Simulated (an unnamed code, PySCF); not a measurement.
C3H6: results and run times by method

C3H6 (SMILES C1CC1) has 9 atoms, and is taken here as neutral and with spin multiplicity 3, which need not be its ground state. A run at the MP2/def2-TZVP level (129 basis functions) took 57 s in PySCF, on 1 thread of an Arm Neoverse V1.

Neighbour distances: C–C 1.50 Å, C–H 1.08 Å. Single point with forces, run with the unnamed code. Settings: def2-TZVP (129 functions); unrestricted; B3LYP-D4. Result: energy −117.64603 hartree, dipole 0.45 D.

Neighbour distances: C–C 1.50 Å, C–H 1.08 Å. Single point, run with PySCF 2.14.0. Settings: def2-TZVP (129 functions); unrestricted. MP2 (3 frozen orbitals) took 57 s on 1 thread of an Arm Neoverse V1. Result: energy −117.27499 hartree, correlation energy −0.48271 hartree.

The MP2 run was launched with:
    OMP_NUM_THREADS=1 python calc.py

Times are wall-clock times, each measured once on a shared host, where other jobs can slow it. The unnamed code was a development build of December 2026. The results hold for the settings shown, and need not be converged.
